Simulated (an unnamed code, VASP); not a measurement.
# What r²SCAN cost for NbZn2Sb3

The system is a crystal of composition NbZn2Sb3. A relaxation of cell and atoms at the r²SCAN+rVV10 level (6 atoms, 6×6×4 k mesh) took 1.9 h in VASP, with 1 MPI rank on an Intel Xeon (Emerald Rapids).

Starting cell: 6 atoms, space group Cmmm, edges of 5.363, 5.363 and 5.584 Å, angles of 90°, 90° and 124.2°, 22.14 Å³ per atom. Relaxation of cell and atoms, run with VASP 6.6.1. Settings: plane waves to 550 eV with PAW (Nb_sv, Sb, Zn); a 6×6×4 k mesh; no spin polarisation. r²SCAN+rVV10 took 1.9 h with 1 MPI rank on an Intel Xeon (Emerald Rapids). Result: relaxed volume 22.88 Å³/atom, no gap.

The time of r²SCAN+rVV10 includes a first relaxation with PBE, which took 22 min.

Starting cell: 6 atoms, space group P1, edges of 5.329, 5.369 and 5.497 Å, angles of 90.1°, 89.9° and 122.5°, 22.10 Å³ per atom. Relaxation of cell and atoms, computed with the unnamed code. Further output: fields on a grid. Settings: plane waves to 420 eV with PAW; a 4×4×4 k mesh; no spin polarisation; PBEsol. Result: relaxed volume 20.02 Å³/atom, no gap.

Each step of the r²SCAN+rVV10 run was launched with `mpirun -np 1 vasp_std > vasp.out`.

Times are wall-clock times, each measured once on a host shared with other jobs, which makes it rough. The unnamed code was a development build of December 2026. The results hold for the settings shown, and need not be converged.
